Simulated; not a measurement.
# What PBE0 and CCSD(T) cost for ZnP2O

ZnP2O (SMILES O=[P]1=[P][Zn]1) has 4 atoms, and is taken here as neutral and with spin multiplicity 1. A run at the CCSD(T)/def2-TZVP level (153 basis functions) took 2.0 min, on 1 thread of an Intel Xeon at 2.5 GHz (Skylake/Cascade Lake). Every run below took under five minutes.

Neighbour distances: Zn–P 2.28 to 2.44 Å, P–P 2.14 Å, P–O 1.53 Å. Single points, run with an electronic-structure code. Each run used 1 thread of an Intel Xeon at 2.5 GHz (Skylake/Cascade Lake).

| Method | Basis | Energy (hartree) | Correlation energy (hartree) | HOMO–LUMO gap (eV) | Dipole (D) | Wall time | Notes |
| --- | --- | --- | --- | --- | --- | --- | --- |
| PBE0 | def2-TZVPD (177 functions) | −2536.76843 | – | 2.49 | 6.58 | 20 s | also forces |
| CCSD(T) | def2-TZVP (153 functions) | −2535.31056 | −1.17682 | – | – | 2.0 min | 16 frozen orbitals |

No cost ratio is given, since the runs differ in settings.

The CCSD(T)/def2-TZVP run was launched with `dft run input.yaml --threads 1 --pin off --max-ram 2610MiB --events-out events.jsonl --progress --plain --runs-dir runs`.

Each time is the wall time of a single run on a host shared with other jobs, which makes it rough. The program was a development build of December 2026, and later builds may differ in speed. Unless noted, its times include a search for a lower state from other starts. Results belong to these settings; their convergence is not shown here.
